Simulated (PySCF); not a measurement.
# Timings for C5H5F3: PBE0, B3LYP and more

C5H5F3 (SMILES FC(F)(F)C12CC1C2) has 13 atoms, and is taken here as neutral and with spin multiplicity 1. An NMR calculation at the B3LYP/pcSseg-1 level (161 basis functions) finished in 26 s in PySCF, on 1 thread of an Arm Neoverse N1.

Neighbour distances: C–F 1.35 Å, C–C 1.47 to 1.50 Å, C–H 1.07 to 1.08 Å. NMR calculations, computed with PySCF 2.14.0 (with in-house routines). Settings: density fitting. Each one ran with 1 thread of an Arm Neoverse N1.

| Method | Basis | Mean C shielding (ppm) | Mean H shielding (ppm) | HOMO–LUMO gap (eV) | Wall time | Notes |
| --- | --- | --- | --- | --- | --- | --- |
| B3LYP | pcSseg-1 (161 functions) | 136.4 | 30.38 | 8.94 | 26 s |  |
| PBE0 | pcSseg-1 (161 functions) | 142.1 | 30.23 | 9.42 | 29 s | also field gradients |
| X3LYP | pcseg-1 (137 functions) | 145.6 | 30.47 | 9.10 | 21 s | also field gradients |

No ratio to B3LYP/pcSseg-1 is drawn for PBE0/pcSseg-1 or X3LYP/pcseg-1, since the runs differ in settings.

Each time is the wall time of a single run on a host shared with other jobs, which makes it rough. The results hold for the settings shown, and need not be converged.
